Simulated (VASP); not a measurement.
# How long does r²SCAN take for Si27C26P?

The system is a supercell of composition Si27C26P with a charge of +1 per cell. A run at the r²SCAN level (54 atoms, 3×3×3 k mesh) needed 42 min in VASP, with 1 MPI rank on an Intel Xeon.

Cell: 54 atoms, edges of 9.245 Å, angles of 60°, 10.35 Å³ per atom. Single points with forces and stress, computed with VASP 6.6.1. Settings: a 3×3×3 k mesh; no spin polarisation.

| Method | Basis | Largest force (eV/Å) | Wall time | Hardware | Notes |
| --- | --- | --- | --- | --- | --- |
| PBE | PAW (C, P, Si), 520 eV | 0.030 | 16 min | 1 MPI rank, AMD EPYC 7R43 (Zen 3) |  |
| r²SCAN | PAW (C, P, Si), 580 eV | 0.163 | 42 min | 1 MPI rank, Intel Xeon | also field gradients |

No cost ratio is given, since the runs differ in hardware and settings. The time of r²SCAN includes a first step with PBE, which took 14 min.

Each step of the r²SCAN run was launched with `mpirun -np 1 vasp_std > vasp.out`.

Each time is the wall time of a single run on a host shared with other jobs, which makes it rough. Results belong to these settings; their convergence is not shown here.
